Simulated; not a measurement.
# VSeF3 at 3 levels of theory: results, times and hardware

VSeF3 has 5 atoms, and is taken here as neutral and with spin multiplicity 3, which need not be its ground state. A run at the PBE0-D4/def2-TZVP level (186 basis functions) finished in 22 s, on 4 threads of an Arm Neoverse V1. Every run below took under a minute.

Neighbour distances: V–Se 2.14 Å, V–F 1.70 Å. Single points, computed with an electronic-structure code. Settings: def2-TZVP (186 functions); unrestricted; no search from other starts. Each run used 4 threads of an Arm Neoverse V1.

| Method | Energy (hartree) | Wall time | Notes |
| --- | --- | --- | --- |
| PBE-D4 | −3644.53307 | 9.5 s | started from an earlier run |
| r²SCAN-D4 | −3645.22932 | 26 s | started from an earlier run |
| PBE0-D4 | −3644.58571 | 22 s |  |

No ratio to PBE-D4 is drawn for r²SCAN-D4 or PBE0-D4, because of different settings or a start from an earlier run.

The PBE0-D4 run was launched with `dft run in.yaml --threads 4 --pin off --events-out ev --progress --plain --max-ram 3916MiB`.

Each time is the wall time of a single run on a shared host, where other jobs can slow it. The times of the program are those of a development build of December 2026. Results belong to these settings; their convergence is not shown here.
